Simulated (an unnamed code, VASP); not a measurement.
# NbFeB at 2 levels of theory: results, times and hardware

The system is a crystal of composition NbFeB. A run at the r²SCAN level (18 atoms, 6×6×5 k mesh) needed 74 min in VASP, with 1 MPI rank on an Intel Xeon.

Starting cell: 9 atoms, space group P-62m, edges of 6.015, 6.015 and 3.222 Å, angles of 90°, 90° and 120°, 11.22 Å³ per atom. Relaxation of cell and atoms, computed with the unnamed code. Further output: populations. Settings: plane waves to 420 eV with PAW; a 3×3×6 k mesh; spin-polarised; PBE. Result: relaxed volume 11.78 Å³/atom, no gap, net moment 2.92 μB.

Another cell: 18 atoms, space group P-62m, edges of 6.015, 6.015 and 6.444 Å, angles of 90°, 90° and 120°, 11.22 Å³ per atom. Single point with forces, stress and populations, computed with VASP 6.6.1. Settings: plane waves to 660 eV with PAW (B, Fe, Nb_sv); a 6×6×5 k mesh; spin-polarised. r²SCAN took 74 min with 1 MPI rank on an Intel Xeon. Result: no gap, pressure 24.2 GPa, largest force 10.448 eV/Å, net moment 4.43 μB.

The forces show that the atoms are well away from equilibrium. The time of r²SCAN includes a first step with PBE, which took 27 min.

Each step of the r²SCAN run was launched with `mpirun -np 1 vasp_std > vasp.out`.

Each time is the wall time of a single run on a host shared with other jobs, which makes it rough. The unnamed code was a development build of December 2026. The results hold for the settings shown, and need not be converged.
